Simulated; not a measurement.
# Rb2OsO3 at 2 levels of theory: results, times and hardware

The system is a crystal of composition Rb2OsO3. A run at the r²SCAN level (12 atoms, 6×6×4 k mesh) took 91 s, on 1 thread of an Intel Xeon 6975P-C (Granite Rapids).

Cell: 12 atoms, space group P6_3/mmc, edges of 6.732, 6.732 and 7.845 Å, angles of 90°, 90° and 120°, 25.66 Å³ per atom. Single points with forces, stress and populations, computed with an electronic-structure code. Settings: spin-polarised. Each one ran with 1 thread of an Intel Xeon 6975P-C (Granite Rapids).

| Method | Basis | k mesh | Gap (eV) | Pressure (GPa) | Largest force (eV/Å) | Net moment (μB) | Wall time |
| --- | --- | --- | --- | --- | --- | --- | --- |
| PBE | PAW, 420 eV | 3×3×2 | 1.02 | 0.0 | 0.000 | 4.00 | 12 s |
| r²SCAN | PAW, 500 eV | 6×6×4 | 1.77 | −1.8 | 0.443 | 4.00 | 91 s |

No cost ratio is given, since the runs differ in settings.

The r²SCAN run was launched with `dft run input.yaml --threads 1 --pin off --max-ram 2560MiB --backend cpu --events-out ev --progress --plain --runs-dir out`.

Each time is the wall time of a single run on a shared host, where other jobs can slow it. The times of the program are those of a development build of December 2026. With spin, its times can include a search for a lower state. Gaps are read on the k mesh, which can miss the band edges. Some runs may not have reached the lowest state. The results hold for the settings shown, and need not be converged.
